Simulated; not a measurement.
# C7H10Ge at 3 levels of theory: results, times and hardware

C7H10Ge has 18 atoms, and is taken here with a charge of +1 and with spin multiplicity 2. A run at the PBE0-D4/def2-TZVP level (325 basis functions) needed 16 s, on one NVIDIA H100 GPU and 2 threads of an AMD EPYC 7R13 (Zen 3). Every run below took under a minute.

Neighbour distances: Ge–C 1.95 Å, C–C 1.39 to 1.40 Å, Ge–H 1.54 Å, C–H 1.09 to 1.10 Å. Single points, run with an electronic-structure code. Settings: def2-TZVP (325 functions); unrestricted; no search from other starts. Hardware for each run: one NVIDIA H100 GPU and 2 threads of an AMD EPYC 7R13 (Zen 3).
- PBE-D4 (started from an earlier run): 6.0 s; energy −2348.87152 hartree
- HF (started from an earlier run): 8.5 s; energy −2346.07783 hartree
- PBE0-D4: 16 s; energy −2348.95392 hartree

No ratio to PBE-D4 is drawn for PBE0-D4, since the runs differ in settings.

The PBE0-D4 run was launched with `dft run in.yaml --threads 2 --pin off --events-out ev --progress --plain --max-ram 32768MiB --backend cuda --devices 0, --max-vram 18GiB`.

Times are wall-clock times, each measured once on a host shared with other jobs, which makes it rough. Other jobs may have used the GPU too. The program was a development build of December 2026, and later builds may differ in speed. The results hold for the settings shown, and need not be converged.
